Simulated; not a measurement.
# CH3CdCl: results and run times by method

CH3CdCl has 6 atoms, and is taken here with a charge of +1 and with spin multiplicity 2. A run at the PBE0-D4/def2-TZVP level (126 basis functions) needed 59 s, on 4 threads of an Intel Xeon Platinum 8488C (Sapphire Rapids). Every run below took under a minute.

Neighbour distances: Cd–Cl 2.29 Å, Cd–C 2.09 Å, C–H 1.09 Å. Single points, run with an electronic-structure code. Settings: def2-TZVP (126 functions); unrestricted; core potential. Each one ran with 4 threads of an Intel Xeon Platinum 8488C (Sapphire Rapids).

| Method | Energy (hartree) | Wall time | Notes |
| --- | --- | --- | --- |
| PBE-D4 | −667.33856 | 8.5 s | no search from other starts; started from an earlier run |
| r²SCAN-D4 | −667.57881 | 15 s | no search from other starts; started from an earlier run |
| PBE0-D4 | −667.36522 | 59 s |  |

No ratio to PBE-D4 is drawn for r²SCAN-D4 or PBE0-D4, because of different settings or a start from an earlier run.

The PBE0-D4 run was launched with `dft run in.yaml --threads 4 --pin off --events-out ev --progress --plain --max-ram 3916MiB`.

Each time is the wall time of a single run on a host shared with other jobs, which makes it rough. The program was a development build of December 2026, and later builds may differ in speed. Unless noted, its times include a search for a lower state from other starts. Results belong to these settings; their convergence is not shown here.
